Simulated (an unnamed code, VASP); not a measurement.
# Mg2LaNi at 3 levels of theory: results, times and hardware

The system is a crystal of composition Mg2LaNi.

Starting cell: 8 atoms, space group Cmcm, edges of 5.587, 5.587 and 8.388 Å, angles of 90°, 90° and 135.4°, 22.98 Å³ per atom. Relaxations of cell and atoms, computed with the unnamed code. Further output: fields on a grid. Settings: plane waves to 420 eV with PAW; an 8×8×4 k mesh; no spin polarisation. Each one ran with 8 threads of an Arm Neoverse V1.
- PBE: 40 s; relaxed volume 22.49 Å³/atom, no gap
- PBEsol: 63 s; relaxed volume 21.57 Å³/atom, no gap

No cost ratio is given, because of possibly different numbers of steps.

Another cell: 8 atoms, space group Cmcm, edges of 5.568, 5.568 and 8.360 Å, angles of 90°, 90° and 135.4°, 22.75 Å³ per atom. Single point with forces and stress, computed with VASP 6.6.1. Settings: plane waves to 660 eV with PAW (La, Mg, Ni); a 6×6×3 k mesh; no spin polarisation; r²SCAN with 1 MPI rank on an Intel Xeon. Result: no gap, pressure −1.4 GPa, largest force 0.159 eV/Å.

Each step of the r²SCAN run was launched with `mpirun -np 1 vasp_std > vasp.out`.

Each time is the wall time of a single run on a shared host, where other jobs can slow it. The unnamed code was a development build of December 2026, and later builds may differ in speed. The results hold for the settings shown, and need not be converged.
